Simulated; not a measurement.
# How long does r²SCAN take for C2H6BrSi?

C2H6BrSi (SMILES [CH2][SiH](C)Br) has 10 atoms, and is taken here as neutral and with spin multiplicity 2. A run at the r²SCAN-D4/def2-SVP level (108 basis functions) finished in 3.3 s, on 2 threads of an Arm Neoverse V2. Every run below took under ten seconds.

Neighbour distances: Si–Br 2.27 Å, Si–C 1.84 to 1.89 Å, Si–H 1.46 Å, C–H 1.07 to 1.09 Å. Single points, computed with an electronic-structure code. Settings: unrestricted. Each run used 2 threads of an Arm Neoverse V2.

| Method | Basis | Energy (hartree) | Wall time | Notes |
| --- | --- | --- | --- | --- |
| r²SCAN-D4 | def2-SVP (108 functions) | −2942.93121 | 3.3 s | no search from other starts |
| HF | STO-3G (43 functions) | −2908.60285 | 0.26 s |  |

No cost ratio is given, since the runs differ in settings.

The r²SCAN-D4/def2-SVP run was launched with `dft run input.yaml --threads 2 --pin off --max-ram 4350MiB --events-out events.jsonl --progress --plain --runs-dir runs`.

Times are wall-clock times, each measured once on a shared host, where other jobs can slow it. The program was a development build of December 2026, and later builds may differ in speed. Unless noted, its times include a search for a lower state from other starts. The results hold for the settings shown, and need not be converged.
